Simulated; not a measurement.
# Timings for ZnAl2Se2S2: PBE, HSE06 and more

The system is a crystal of composition ZnAl2Se2S2. A run at the HSE06 level (7 atoms, 2×4×2 k mesh) took 2.4 min, on 4 threads of an AMD EPYC 7R43 (Zen 3). Every run below took under five minutes.

Cell: 7 atoms, space group Pm, edges of 6.277, 3.764 and 6.832 Å, angles of 90°, 90.4° and 90°, 23.06 Å³ per atom. Single points with forces, stress and bands on a path, computed with an electronic-structure code. Settings: no spin polarisation. Each one ran with 4 threads of an AMD EPYC 7R43 (Zen 3).

| Method | Basis | k mesh | Gap (eV) | Pressure (GPa) | Largest force (eV/Å) | Wall time | Notes |
| --- | --- | --- | --- | --- | --- | --- | --- |
| PBE | PAW, 420 eV | 4×8×4 | 1.89 | 1.8 | 0.232 | 24 s |  |
| r²SCAN | PAW, 500 eV | 4×8×4 | 2.48 | 0.0 | 0.003 | 37 s |  |
| HSE06 | PAW, 420 eV | 2×4×2 | 3.02 | 0.4 | 0.120 | 2.4 min |  |
| PBE0 | PAW, 420 eV | 2×4×2 | 3.73 | 0.3 | 0.114 | 2.2 min | also fields on a grid |

No ratio to PBE is drawn for r²SCAN, HSE06 or PBE0, since the runs differ in settings.

Starting cell: 7 atoms, space group Pm, edges of 6.329, 3.792 and 6.921 Å, angles of 90°, 90.4° and 90°, 23.73 Å³ per atom. Relaxation of cell and atoms, run with an electronic-structure code. Further output: fields on a grid. Settings: plane waves to 500 eV with PAW; a 4×6×4 k mesh; no spin polarisation. r²SCAN took 1.9 min on 4 threads of an AMD EPYC 7R43 (Zen 3). Result: relaxed volume 23.06 Å³/atom, gap 2.48 eV.

The HSE06 run was launched with `dft run input.yaml --threads 4 --pin off --max-ram 5529MiB --backend cpu --events-out ev --progress --plain --runs-dir out`.

Times are wall-clock times, each measured once on a shared host, where other jobs can slow it. The times of the program are those of a development build of December 2026. Gaps are read on the k mesh, which can miss the band edges. The results hold for the settings shown, and need not be converged.
